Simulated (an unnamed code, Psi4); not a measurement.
Timings for SiH2S2Cl2: PBE, CCSD(T) and more

SiH2S2Cl2 (SMILES S[Si](S)(Cl)Cl) has 7 atoms, and is taken here as neutral and with spin multiplicity 1. A run at the CCSD(T)/def2-TZVPP level (238 basis functions) took 2.7 min in the unnamed code, on 4 threads of an Arm Neoverse N1.

Neighbour distances: Si–Cl 2.04 Å, Si–S 2.11 Å, S–H 1.34 Å. Single points, run with the unnamed code. Each run used 4 threads of an Arm Neoverse N1.

Method      Basis                       Energy (hartree)  Correlation energy (hartree)  HOMO–LUMO gap (eV)  Dipole (D)  Wall time  Notes
BLYP-D4     def2-TZVPP (238 functions)  −2007.72058       –                             5.07                –           3.5 s
revPBE-D4   def2-TZVPP (238 functions)  −2007.36759       –                             5.18                –           3.5 s
B97M-V      def2-TZVPP (238 functions)  −2007.20769       –                             5.81                –           16 s
r²SCAN-D4   def2-TZVPP (238 functions)  −2007.58490       –                             5.72                0.22        9.0 s      also forces
HSE06-D4    def2-TZVPP (238 functions)  −2006.99269       –                             6.57                –           7.5 s
PBE0-D4     def2-TZVPP (238 functions)  −2007.02959       –                             7.35                –           6.5 s
r²SCANh-D4  def2-TZVPP (238 functions)  −2007.57717       –                             6.52                –           11 s
B2PLYP      def2-TZVPP (238 functions)  −2007.08393       –                             –                   –           9.0 s      25 frozen orbitals
MP2         def2-QZVPP (410 functions)  −2005.38083       −0.92947                      –                   –           26 s       25 frozen orbitals
RPA@PBE     def2-TZVPP (238 functions)  −2005.73822       −1.41000                      –                   –           7.0 s      25 frozen orbitals
CCSD(T)     def2-TZVPP (238 functions)  −2005.34965       −0.95493                      –                   –           2.7 min    25 frozen orbitals

At the same numerical settings on the same kind of machine, B2PLYP/def2-TZVPP took about 2.6 times as long as BLYP-D4/def2-TZVPP, RPA@PBE/def2-TZVPP about 2.0 times and CCSD(T)/def2-TZVPP about 47 times. No ratio to BLYP-D4/def2-TZVPP is drawn for r²SCAN-D4/def2-TZVPP or MP2/def2-QZVPP, since the runs differ in settings.

Neighbour distances at the start: Si–Cl 2.01 to 2.02 Å, Si–S 2.15 to 2.17 Å, S–H 1.32 to 1.33 Å. Geometry optimisation, run with the unnamed code. Settings: def2-TZVP (197 functions). PBE0-D4 took 16 s on one NVIDIA H100 GPU and 2 threads of an AMD EPYC 7R13 (Zen 3). Result: energy −2007.02896 hartree, dipole 1.30 D.

Neighbour distances: Si–Cl 2.04 Å, Si–S 2.11 Å, S–H 1.34 Å. Single points, run with Psi4 1.11. Settings: density fitting. Each run used 2 threads of an AMD EPYC 7R43 (Zen 3).

Method     Basis                       Energy (hartree)  Correlation energy (hartree)  HOMO–LUMO gap (eV)  Dipole (D)  Notes
PBE-D4     def2-TZVPP (238 functions)  −2006.86348       –                             5.13                0.18
r²SCAN-D4  def2-TZVPP (238 functions)  −2007.58485       –                             5.72                0.22
B3LYP-D4   def2-TZVPP (238 functions)  −2007.81410       –                             6.84                0.16
MP2        def2-QZVPP (410 functions)  −2005.38014       −0.92903                      –                   –           25 frozen orbitals; density fitting for correlation
CCSD(T)    def2-TZVPP (238 functions)  −2005.35104       −0.95653                      –                   –           25 frozen orbitals; density fitting for correlation

No ratio to PBE-D4/def2-TZVPP is drawn for the higher levels, since the runs differ in settings.

The CCSD(T)/def2-TZVPP (unnamed code) run was launched with:
    dft run in.yaml --threads 4 --pin off --events-out ev --progress --plain --max-ram 10444MiB

Each time is the wall time of a single run on a host shared with other jobs, which makes it rough. Other jobs may have used the GPU too. The times of the unnamed code are those of a development build of December 2026. Unless noted, its times include a search for a lower state from other starts. Results belong to these settings; their convergence is not shown here.
